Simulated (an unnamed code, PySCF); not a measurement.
# The cost of calculations on C4H8OSi2

C4H8OSi2 (SMILES [SiH3]O[SiH]1C=CC=C1) has 15 atoms, and is taken here as neutral and with spin multiplicity 1. A run at the CCSD(T)/def2-SVP level (146 basis functions) took 26 s in the unnamed code, on 4 threads of an Arm Neoverse V1.

Neighbour distances include: Si–O 1.66 Å, Si–C 1.88 Å, C–C 1.35 to 1.49 Å, Si–H 1.49 Å. NMR calculations, run with PySCF 2.14.0 (with in-house routines). Settings: pcSseg-1 (173 functions); density fitting. Each one ran with 1 thread of an Arm Neoverse N1.
- PBE: mean C shielding 36.6 ppm, mean H shielding 25.35 ppm, HOMO–LUMO gap 3.14 eV
- PBE0 (continuum solvent, water): mean C shielding 38.1 ppm, mean H shielding 25.39 ppm, HOMO–LUMO gap 5.07 eV

Neighbour distances include: Si–O 1.66 Å, Si–C 1.88 Å, C–C 1.35 to 1.49 Å, Si–H 1.49 Å. Single points, run with the unnamed code. Hardware for each run: 4 threads of an Arm Neoverse V1.
- MP2 (def2-TZVPP, 351 functions; 15 frozen orbitals): 12 s; energy −810.13583 hartree, correlation energy −1.10128 hartree
- CCSD(T) (def2-SVP, 146 functions; 15 frozen orbitals): 26 s; energy −809.54550 hartree, correlation energy −0.99083 hartree

No ratio is drawn from the two times, since the runs differ in settings.

Another geometry was used too. Neighbour distances include: Si–O 1.62 Å, Si–C 1.89 Å, C–C 1.34 to 1.46 Å, Si–H 1.46 Å. Single point, run with the unnamed code. Settings: def2-SVP (146 functions); no search from other starts. r²SCAN-D4 took 2.1 s on 4 threads of an Arm Neoverse V1. Result: energy −810.93854 hartree.

The CCSD(T)/def2-SVP run was launched with `dft run input.yaml --threads 4 --pin off --max-ram 7830MiB --events-out events.jsonl --progress --plain --runs-dir runs`.

Each time is the wall time of a single run on a shared host, where other jobs can slow it. The unnamed code was a development build of December 2026, and later builds may differ in speed. Unless noted, its times include a search for a lower state from other starts. Results belong to these settings; their convergence is not shown here.
